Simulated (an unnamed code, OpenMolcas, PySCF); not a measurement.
# BHCl2 at 15 levels of theory: results, times and hardware

BHCl2 has 4 atoms, and is taken here with a charge of +1 and with spin multiplicity 2. A run at the CCSDT(Q)/cc-pVDZ level (55 basis functions) took 4.1 min in the unnamed code, on 1 thread of an Arm Neoverse V2.

Neighbour distances: B–Cl 1.74 Å, B–H 1.27 Å. Single points, run with the unnamed code. Settings: cc-pVDZ (55 functions). Hardware for each run: 1 thread of an Arm Neoverse V2.

| Method | Energy (hartree) | Correlation energy (hartree) | Wall time | Notes |
| --- | --- | --- | --- | --- |
| PBE | −945.10927 | – | 3.7 s | unrestricted |
| B97M-V | −945.29445 | – | 11 s | unrestricted |
| r²SCAN | −945.44389 | – | 5.5 s | unrestricted |
| HF | −943.93342 | – | 0.72 s | unrestricted |
| B3LYP | −945.54896 | – | 1.7 s | unrestricted |
| PBE0 | −945.17772 | – | 1.8 s | unrestricted |
| ωB97M-V | −945.44943 | – | 8.0 s | unrestricted |
| B2PLYP | −945.19329 | – | 2.7 s | 11 frozen orbitals; unrestricted |
| MP2 | −944.28764 | −0.36203 | 1.2 s | 11 frozen orbitals; restricted open-shell |
| RPA@PBE | −944.50055 | −0.59752 | 6.0 s | 11 frozen orbitals; unrestricted |
| CCSD(T) | −944.33068 | −0.39725 | 4.4 s | 11 frozen orbitals; unrestricted |
| BCCD(T) | −944.33082 | −0.39739 | 4.8 s | 11 frozen orbitals; unrestricted |
| CCSDT(Q) | −944.33337 | −0.39995 | 4.1 min | 11 frozen orbitals; unrestricted |

No ratio to PBE is drawn for the higher levels, because of different settings or searches for a lower state. CCSDT(Q) lies 2.69 millihartree below CCSD(T).

Another geometry was used too. Neighbour distances: B–Cl 1.70 Å, B–H 1.17 Å. Single points, computed with PySCF 2.14.0. Settings: STO-3G (24 functions); unrestricted. Hardware for each run: 1 thread of an Arm Neoverse V2.

| Method | Energy (hartree) | Correlation energy (hartree) | Notes |
| --- | --- | --- | --- |
| PBE | −934.74452 | – |  |
| r²SCAN | −935.15631 | – |  |
| PBE0 | −934.87714 | – |  |
| B2PLYP | −934.80880 | – | 11 frozen orbitals |
| MP2 | −933.83939 | −0.07178 | 11 frozen orbitals |
| CISD | −933.85565 | −0.08804 | 11 frozen orbitals |
| CCSD(T) | −933.86373 | −0.09613 | 11 frozen orbitals |
| CCSDT | −933.86526 | −0.09766 | 11 frozen orbitals |

CCSDT lies 1.53 millihartree below CCSD(T).

The geometry is the same as just above. Single points, computed with OpenMolcas 26.06. Settings: STO-3G (24 functions); unrestricted. Each run used 1 thread of an Arm Neoverse V2.

| Method | Energy (hartree) |
| --- | --- |
| PBE | −934.74452 |
| r²SCAN | −935.15627 |
| HF | −933.78494 |
| B3LYP | −935.17089 |

The CCSDT(Q)/cc-pVDZ run was launched with `dft run in.yaml --threads 1 --pin off --events-out ev --progress --plain --max-ram 2393MiB`.

Each time is the wall time of a single run on a host shared with other jobs, which makes it rough. The times of the unnamed code are those of a development build of December 2026. Unless noted, its times include a search for a lower state from other starts. Results belong to these settings; their convergence is not shown here.
